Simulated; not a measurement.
# How long does r²SCAN take for CoSi17N23?

The system is a supercell of composition CoSi17N23. A run at the r²SCAN level (41 atoms, 1×1×1 shifted k mesh) took 19 s, on 8 threads of an Arm Neoverse V2. Every run below took under a minute.

Cell: 41 atoms, edges of 7.663, 7.663 and 8.778 Å, angles of 90°, 90° and 120°, 10.89 Å³ per atom. Single points with forces, run with an electronic-structure code. Settings: spin-polarised; total moment held. Hardware for each run: 8 threads of an Arm Neoverse V2.

| Method | Basis | k mesh | Gap (eV) | Largest force (eV/Å) | Net moment (μB) | Wall time | Notes |
| --- | --- | --- | --- | --- | --- | --- | --- |
| PBE | PAW (an earlier set), 420 eV | 2×2×2 shifted | 0.07 | 0.252 | 2.00 | 25 s | started from an earlier run; also populations, field gradients and analysis of states |
| r²SCAN | PAW (an earlier set), 500 eV | 1×1×1 shifted | 0.24 | 0.465 | 2.00 | 19 s |  |

No cost ratio is given, since the runs differ in settings.

The r²SCAN run was launched with `dft run input.yaml --threads 8 --pin off --max-ram 18841MiB --backend cpu --events-out ev --progress --plain --runs-dir out`.

Each time is the wall time of a single run on a shared host, where other jobs can slow it. The program was a development build of December 2026, and later builds may differ in speed. With spin, its times can include a search for a lower state. Gaps lie between the cell's highest filled and lowest empty level on the k mesh. The 1×1×1 mesh is coarse, and a denser one would cost more. Some runs may not have reached the lowest state. The results hold for the settings shown, and need not be converged.
